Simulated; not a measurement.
# Ag5Sn at 9 levels of theory: results, times and hardware

Ag5Sn has 6 atoms, and is taken here with a charge of −1 and with spin multiplicity 1. A run at the RPA@PBE/def2-TZVPD level (256 basis functions) needed 24 s, on 4 threads of an Arm Neoverse V2, building on an earlier run. Every run below took under a minute.

Neighbour distances: Ag–Sn 2.75 to 2.89 Å, Ag–Ag 2.69 to 2.84 Å. Single points, computed with an electronic-structure code. Settings: no search from other starts. Each one ran with 4 threads of an Arm Neoverse V2.

| Method | Basis | Energy (hartree) | Correlation energy (hartree) | HOMO–LUMO gap (eV) | Wall time | Notes |
| --- | --- | --- | --- | --- | --- | --- |
| BLYP-D4 | def2-TZVPD (256 functions) | −949.34144 | – | 0.94 | 7.0 s | core potential; started from an earlier run |
| PBE-D4 | def2-TZVPD (256 functions) | −949.61107 | – | 0.99 | 7.5 s | core potential; started from an earlier run; also forces |
| r²SCAN-D4 | def2-TZVPD (256 functions) | −949.85277 | – | 1.18 | 15 s | core potential; started from an earlier run |
| HF | STO-3G (162 functions) | −31696.06412 | – | 6.52 | 21 s |  |
| PBE0-D4 | def2-TZVPD (256 functions) | −949.49272 | – | 2.04 | 12 s | core potential; started from an earlier run |
| ωB97X-V | def2-TZVPD (256 functions) | −949.29104 | – | 4.94 | 29 s | core potential; started from an earlier run |
| PBE-QIDH | def2-TZVPD (256 functions) | −948.64427 | – | – | 24 s | 4 frozen orbitals; core potential; started from an earlier run |
| MP2 | def2-TZVPD (256 functions) | −946.91061 | −2.85895 | – | 14 s | 4 frozen orbitals; core potential; started from an earlier run |
| RPA@PBE | def2-TZVPD (256 functions) | −947.57975 | −3.66650 | – | 24 s | 4 frozen orbitals; core potential; started from an earlier run |

No ratio to PBE-D4/def2-TZVPD is drawn for the higher levels, since the runs differ in settings. The highest filled level lies above zero in at least one run, where the extra charge is then held only by the finite basis.

The RPA@PBE/def2-TZVPD run was launched with `dft run in.yaml --threads 4 --pin off --events-out ev --progress --plain --max-ram 4787MiB`.

Times are wall-clock times, each measured once on a host shared with other jobs, which makes it rough. The times of the program are those of a development build of December 2026. Results belong to these settings; their convergence is not shown here.
